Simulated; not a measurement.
# What r²SCAN and CCSD(T) cost for C6H7FO

C6H7FO (SMILES C=CC(F)=CCC=O) has 15 atoms, and is taken here as neutral and with spin multiplicity 1. A run at the CCSD(T)/def2-SVP level (147 basis functions) took 85 s, on 2 threads of an Arm Neoverse V1.

Neighbour distances: C–F 1.34 Å, C–O 1.20 Å, C–C 1.34 to 1.50 Å, C–H 1.09 to 1.12 Å. Single points, computed with an electronic-structure code. Each run used 2 threads of an Arm Neoverse V1.

| Method | Basis | Energy (hartree) | Correlation energy (hartree) | Wall time | Notes |
| --- | --- | --- | --- | --- | --- |
| MP2 | def2-TZVPP (346 functions) | −407.12971 | −1.43230 | 20 s | 8 frozen orbitals |
| CCSD(T) | def2-SVP (147 functions) | −406.47716 | −1.25184 | 85 s | 8 frozen orbitals |

No ratio is drawn from the two times, since the runs differ in settings.

Another geometry was used too. Neighbour distances: C–F 1.36 Å, C–O 1.20 Å, C–C 1.33 to 1.51 Å, C–H 1.08 to 1.11 Å. Single point, run with an electronic-structure code. Settings: def2-SVP (147 functions); no search from other starts. r²SCAN-D4 took 3.6 s on 2 threads of an Arm Neoverse V1. Result: energy −407.33356 hartree, HOMO–LUMO gap 3.64 eV.

The CCSD(T)/def2-SVP run was launched with `dft run input.yaml --threads 2 --pin off --max-ram 5220MiB --events-out events.jsonl --progress --plain --runs-dir runs`.

Times are wall-clock times, each measured once on a shared host, where other jobs can slow it. The times of the program are those of a development build of December 2026. Unless noted, its times include a search for a lower state from other starts. Results belong to these settings; their convergence is not shown here.
